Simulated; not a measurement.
# The cost of calculations on BSiN2H9

BSiN2H9 has 13 atoms, and is taken here as neutral and with spin multiplicity 1. A geometry optimisation at the r²SCAN-D4/def2-SVP level (105 basis functions) took 16 s, on 4 threads of an AMD EPYC 7B13 (Zen 3). Every run below took under a minute.

Neighbour distances at the start: B–N 1.41 to 1.42 Å, Si–H 1.47 to 1.50 Å, N–H 1.01 Å, B–H 1.20 Å. No bond of normal length joins BN2H5 and SiH4, which come within 1.88 Å. Geometry optimisation, computed with an electronic-structure code. Settings: def2-SVP (105 functions). r²SCAN-D4 took 16 s on 4 threads of an AMD EPYC 7B13 (Zen 3). Result: energy −429.01500 hartree, dipole 1.56 D.

Neighbour distances at the start: B–N 1.40 to 1.48 Å, Si–H 1.46 to 1.48 Å, N–H 0.99 to 1.00 Å, B–H 1.19 Å. No bond of normal length joins BN2H5 and SiH4, which come within 2.28 Å. Geometry optimisation, computed with an electronic-structure code. Settings: 6-31G* (82 functions). HF took 35 s on 1 thread of an Arm Neoverse V1. Result: energy −427.79517 hartree, dipole 1.24 D.

The r²SCAN-D4/def2-SVP run was launched with `dft run input.yaml --threads 4 --pin off --max-ram 5120MiB --backend cpu --events-out ev --progress --plain --runs-dir out`.

Each time is the wall time of a single run on a host shared with other jobs, which makes it rough. The times of the program are those of a development build of December 2026. Unless noted, its times include a search for a lower state from other starts. Results belong to these settings; their convergence is not shown here.
